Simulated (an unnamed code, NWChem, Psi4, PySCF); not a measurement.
# BNH2F2 at 18 levels of theory: results, times and hardware

BNH2F2 has 6 atoms, and is taken here as neutral and with spin multiplicity 1. A run at the CCSD(T)/def2-TZVPP level (152 basis functions) finished in 13 s in the unnamed code, on 4 threads of an Arm Neoverse V1.

Neighbour distances: B–F 1.33 Å, B–N 1.39 Å, N–H 1.00 Å. The geometry need not be a minimum. Single points, computed with the unnamed code. Each one ran with 4 threads of an Arm Neoverse V1.

| Method | Basis | Energy (hartree) | Correlation energy (hartree) | HOMO–LUMO gap (eV) | Wall time | Notes |
| --- | --- | --- | --- | --- | --- | --- |
| LDA | def2-TZVPP (152 functions) | −278.79447 | – | – | 0.40 s |  |
| PBE-D4 | def2-TZVPP (152 functions) | −280.49537 | – | – | 0.65 s |  |
| B97M-V | def2-TZVPP (152 functions) | −280.72101 | – | – | 2.6 s |  |
| r²SCAN-D4 | def2-TZVPP (152 functions) | −280.66416 | – | – | 1.4 s |  |
| B3LYP-D4 | def2-TZVPP (152 functions) | −280.80328 | – | – | 0.80 s |  |
| PBE0-D4 | def2-TZVPP (152 functions) | −280.50457 | – | 9.30 | 0.75 s |  |
| ωB97M-V | def2-TZVPP (152 functions) | −280.71513 | – | – | 2.4 s |  |
| B2PLYP | def2-TZVPP (152 functions) | −280.62384 | – | – | 1.4 s | 4 frozen orbitals |
| MP2 | def2-QZVPP (288 functions) | −280.37118 | −0.87249 | – | 3.9 s | 4 frozen orbitals |
| RPA@PBE | def2-TZVPP (152 functions) | −280.66264 | −1.22001 | – | 1.4 s | 4 frozen orbitals |
| CCSD(T) | def2-TZVPP (152 functions) | −280.32367 | −0.83776 | – | 13 s | 4 frozen orbitals |

At the same numerical settings on the same kind of machine, B2PLYP/def2-TZVPP took about 0.55 times as long as B97M-V/def2-TZVPP, RPA@PBE/def2-TZVPP about 0.55 times and CCSD(T)/def2-TZVPP about 5.1 times. A ratio under one can come from fewer iterations or a quieter host. No ratio to B97M-V/def2-TZVPP is drawn for B3LYP-D4/def2-TZVPP, PBE0-D4/def2-TZVPP or MP2/def2-QZVPP, because of different settings or a very short run.

Neighbour distances: B–F 1.33 Å, B–N 1.39 Å, N–H 1.00 Å. Single points, computed with NWChem 7.3.0.

| Method | Basis | Energy (hartree) | Correlation energy (hartree) | Dipole (D) | Hardware | Notes |
| --- | --- | --- | --- | --- | --- | --- |
| revPBE-D3(0) | STO-3G (22 functions) | −276.62594 | – | – | 1 thread, Intel Xeon Platinum 8259CL (Cascade Lake) |  |
| r²SCAN | pcseg-1 | −280.47428 | – | – | 1 thread, Intel Xeon Platinum 8259CL (Cascade Lake) |  |
| HF | 6-31+G* (76 functions) | −279.36350 | – | – | 1 thread, Intel Xeon Platinum 8175M (Skylake) |  |
| B3LYP | aug-cc-pVDZ (110 functions) | −280.70222 | – | 2.68 | 1 thread, Intel Xeon at 2.5 GHz (Skylake/Cascade Lake) | also forces |
| B2PLYP | 6-31+G* (76 functions) | −280.43714 | – | – | 1 thread, Intel Xeon Platinum 8488C (Sapphire Rapids) | 4 frozen orbitals |
| MP2 | 6-31+G* (76 functions) | −279.94694 | −0.58344 | – | 1 thread, Intel Xeon 6975P-C (Granite Rapids) | 4 frozen orbitals; also forces |
| CCSD(T) | STO-3G (22 functions) | −275.65750 | −0.14905 | – | 1 thread, Intel Xeon Platinum 8175M (Skylake) | 4 frozen orbitals |

No ratio to revPBE-D3(0)/STO-3G is drawn for the higher levels, since the runs differ in hardware or settings.

Neighbour distances: B–F 1.33 Å, B–N 1.39 Å, N–H 1.00 Å. NMR calculations, run with PySCF 2.14.0 (with in-house routines). Settings: pcSseg-2 (172 functions); density fitting. Each one ran with 1 thread of an AMD EPYC 9R45 (Zen 5).

| Method | Mean H shielding (ppm) | HOMO–LUMO gap (eV) |
| --- | --- | --- |
| KT3 | 29.38 | 6.65 |
| ωB97X-D | 29.27 | 12.81 |

Neighbour distances: B–F 1.33 Å, B–N 1.39 Å, N–H 1.00 Å. Single points, computed with Psi4 1.11.

| Method | Basis | Energy (hartree) | Correlation energy (hartree) | HOMO–LUMO gap (eV) | Dipole (D) | Hardware | Notes |
| --- | --- | --- | --- | --- | --- | --- | --- |
| B3LYP | 6-31G* (64 functions) | −280.65411 | – | 9.95 | 2.64 | 1 thread, AMD EPYC 7R43 (Zen 3) | Cartesian functions |
| B2PLYP | 6-31+G* (76 functions) | −280.43716 | – | – | – | 1 thread, Intel Xeon Platinum 8259CL (Cascade Lake) | 4 frozen orbitals; density fitting for correlation |
| MP2 | 6-31+G* (76 functions) | −279.94694 | −0.58344 | – | – | 1 thread, AMD EPYC 7R43 (Zen 3) | 4 frozen orbitals |
| CCSD | 6-311G** (84 functions) | −280.11478 | −0.68221 | – | – | 1 thread, AMD EPYC 7R43 (Zen 3) | 4 frozen orbitals |

No ratio to B3LYP/6-31G* is drawn for B2PLYP/6-31+G*, MP2/6-31+G* or CCSD/6-311G**, since the runs differ in hardware or settings.

The CCSD(T)/def2-TZVPP run was launched with `dft run in.yaml --threads 4 --pin off --events-out ev --progress --plain --max-ram 9574MiB`.

Times are wall-clock times, each measured once on a shared host, where other jobs can slow it. The unnamed code was a development build of December 2026, and later builds may differ in speed. Unless noted, its times include a search for a lower state from other starts. The results hold for the settings shown, and need not be converged.
